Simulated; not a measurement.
# What PBE and MP2 cost for Al5H3O9

Al5H3O9 has 17 atoms, and is taken here as neutral and with spin multiplicity 1. A run at the MP2/def2-SVP level (231 basis functions) took 8.5 s, on 4 threads of an Arm Neoverse V1, building on an earlier run. Every run below took under a minute.

Neighbour distances: Al–Al 2.36 to 2.82 Å, Al–O 1.69 to 1.92 Å, O–H 0.96 to 0.97 Å. Single points, run with an electronic-structure code. Settings: no search from other starts. Each one ran with 4 threads of an Arm Neoverse V1.

| Method | Basis | Energy (hartree) | Correlation energy (hartree) | HOMO–LUMO gap (eV) | Dipole (D) | Wall time | Notes |
| --- | --- | --- | --- | --- | --- | --- | --- |
| PBE-D4 | def2-TZVP (482 functions) | −1890.85526 | – | 3.93 | 4.14 | 16 s | started from an earlier run; also forces |
| B97M-V | def2-TZVP (482 functions) | −1891.72499 | – | 4.51 | – | 46 s | started from an earlier run |
| r²SCAN-D4 | def2-TZVP (482 functions) | −1891.80626 | – | 4.75 | – | 27 s | started from an earlier run |
| HF | STO-3G (93 functions) | −1862.17206 | – | 15.72 | – | 1.0 s |  |
| PBE0-D4 | def2-TZVP (482 functions) | −1890.95266 | – | 6.44 | – | 46 s | started from an earlier run |
| B2GP-PLYP | 6-31G* (222 functions) | −1892.66352 | – | – | – | 17 s | 34 frozen orbitals; scalar-relativistic |
| MP2 | def2-SVP (231 functions) | −1887.02049 | −1.94249 | – | – | 8.5 s | 34 frozen orbitals; started from an earlier run |

No ratio to PBE-D4/def2-TZVP is drawn for the higher levels, since the runs differ in settings.

The MP2/def2-SVP run was launched with `dft run in.yaml --threads 4 --pin off --events-out ev --progress --plain --max-ram 9574MiB`.

Times are wall-clock times, each measured once on a host shared with other jobs, which makes it rough. The times of the program are those of a development build of December 2026. The results hold for the settings shown, and need not be converged.
